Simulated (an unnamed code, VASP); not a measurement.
# What PBE and G₀W₀@PBE cost for PbO

The system is a crystal of composition PbO. A run at the G₀W₀@PBE level (2 atoms, 6×6×6 k mesh) took 24 s in the unnamed code, on one NVIDIA H100 GPU and 2 threads of an AMD EPYC 7R13 (Zen 3).

Cell: 2 atoms, space group F-43m, edges of 3.958 Å, angles of 60°, 21.92 Å³ per atom. Single points, computed with the unnamed code. Settings: a 6×6×6 k mesh; no spin polarisation.

| Method | Basis | Gap (eV) | Pressure (GPa) | Wall time | Hardware | Notes |
| --- | --- | --- | --- | --- | --- | --- |
| PBE | PAW, 420 eV | 0.47 | 2.4 | 0.90 s | 4 threads, Arm Neoverse N1 | also forces and stress |
| r²SCAN | PAW, 500 eV | 0.66 | 0.0 | 1.8 s | 2 threads, Arm Neoverse V1 | also forces and stress |
| HSE06 | PAW, 420 eV | 1.09 | 0.4 | 49 s | 2 threads, Arm Neoverse V2 | also forces, stress, bands on a path and fields on a grid |
| PBE0 | PAW, 420 eV | 1.74 | 0.3 | 49 s | 2 threads, Arm Neoverse V2 | also forces, stress, bands on a path and fields on a grid |
| G₀W₀@HSE06 | PAW, 420 eV | 1.02 | – | 22 s | 1 × NVIDIA H100 + 2 threads, AMD EPYC 7R13 (Zen 3) | 240 empty bands; screening to 180 eV; contour deformation |
| G₀W₀@PBE | PAW, 420 eV | 0.65 | – | 24 s | 1 × NVIDIA H100 + 2 threads, AMD EPYC 7R13 (Zen 3) | 240 empty bands; screening to 180 eV; contour deformation |
| G₀W₀@PBE0 | PAW, 420 eV | 1.22 | – | 44 s | 1 × NVIDIA H100 + 2 threads, AMD EPYC 7R13 (Zen 3) | 240 empty bands; screening to 180 eV; contour deformation |

No ratio to PBE is drawn for the higher levels, since the runs differ in hardware and settings. The gap is 0.62 eV wider with HSE06 than with PBE. The 1.02 eV of G₀W₀@HSE06 is a quasiparticle gap; its starting point has 1.09 eV.

Starting cell: 2 atoms, space group F-43m, edges of 4.005 Å, angles of 60°, 22.71 Å³ per atom. Relaxations of cell and atoms, computed with VASP 6.6.1. Settings: plane waves to 600 eV with PAW (O, Pb_d); an 8×8×8 k mesh; no spin polarisation.

| Method | Relaxed volume (Å³/atom) | Gap (eV) | Hardware |
| --- | --- | --- | --- |
| LDA | 20.93 | 0.20 | 1 MPI rank, AMD EPYC 7R13 (Zen 3) |
| r²SCAN | 22.00 | 0.62 | 1 MPI rank, Intel Xeon Platinum 8488C (Sapphire Rapids) |

The cell relaxes to 22.00 Å³ per atom with r²SCAN, against 20.93 with LDA.

Starting cell: 2 atoms, space group F-43m, edges of 3.958 Å, angles of 60°, 21.92 Å³ per atom. Relaxation of cell and atoms, run with the unnamed code. Further output: fields on a grid. Settings: plane waves to 420 eV with PAW; a 6×6×6 k mesh; no spin polarisation. HSE06 took 58 s on 2 threads of an Arm Neoverse V2. Result: relaxed volume 22.04 Å³/atom, gap 1.11 eV.

The HSE06 (relaxation) run was launched with `dft run input.yaml --threads 2 --pin off --max-ram 2211MiB --backend cpu --events-out ev --progress --plain --runs-dir out`.

Each time is the wall time of a single run on a shared host, where other jobs can slow it. Other jobs may have used the GPU too. The times of the unnamed code are those of a development build of December 2026. Gaps are read on the k mesh, which can miss the band edges. Results belong to these settings; their convergence is not shown here.
